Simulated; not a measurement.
# How long does r²SCAN take for C2F?

C2F has 3 atoms, and is taken here with a charge of −1 and with spin multiplicity 1. A run at the r²SCAN-D4/def2-SVPD level (63 basis functions) took 0.54 s, on 2 threads of an Arm Neoverse V2. Every run below took under ten seconds.

Neighbour distances: C–C 1.36 Å. No bond of normal length joins C2 and F, which come within 1.75 Å. Single points, run with an electronic-structure code. Hardware for each run: 2 threads of an Arm Neoverse V2.
- r²SCAN-D4 (def2-SVPD, 63 functions; no search from other starts): 0.54 s; energy −175.63869 hartree
- HF (STO-3G, 15 functions): 0.06 s; energy −172.41891 hartree

No cost ratio is given, since the runs differ in settings.

The r²SCAN-D4/def2-SVPD run was launched with `dft run input.yaml --threads 2 --pin off --max-ram 4350MiB --events-out events.jsonl --progress --plain --runs-dir runs`.

Each time is the wall time of a single run on a host shared with other jobs, which makes it rough. The times of the program are those of a development build of December 2026. Unless noted, its times include a search for a lower state from other starts. Results belong to these settings; their convergence is not shown here.
